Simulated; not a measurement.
# Timings for CH2BO: PBE, CCSD(T) and more

CH2BO has 5 atoms, and is taken here as neutral and with spin multiplicity 2. A run at the CCSD(T)/def2-TZVPP level (121 basis functions) took 18 s, on 2 threads of an Arm Neoverse V2.

Neighbour distances: C–O 1.15 Å, B–C 1.47 Å, B–H 1.19 Å. Single points, run with an electronic-structure code. Settings: def2-TZVPP (121 functions); unrestricted. Each run used 2 threads of an Arm Neoverse V2.

| Method | Energy (hartree) | Correlation energy (hartree) | Wall time | Notes |
| --- | --- | --- | --- | --- |
| PBE-D4 | −139.22653 | – | 1.1 s |  |
| r²SCAN-D4 | −139.31926 | – | 3.0 s |  |
| B3LYP-D4 | −139.40568 | – | 1.4 s |  |
| PBE0-D4 | −139.22868 | – | 1.4 s |  |
| ωB97M-V | −139.34123 | – | 3.8 s |  |
| CCSD(T) | −139.10429 | −0.50196 | 18 s | 3 frozen orbitals |

No ratio to PBE-D4 is drawn for the higher levels, because of different settings or searches for a lower state.

The CCSD(T) run was launched with `dft run in.yaml --threads 2 --pin off --events-out ev --progress --plain --max-ram 4352MiB`.

Times are wall-clock times, each measured once on a shared host, where other jobs can slow it. The times of the program are those of a development build of December 2026. Unless noted, its times include a search for a lower state from other starts. Results belong to these settings; their convergence is not shown here.
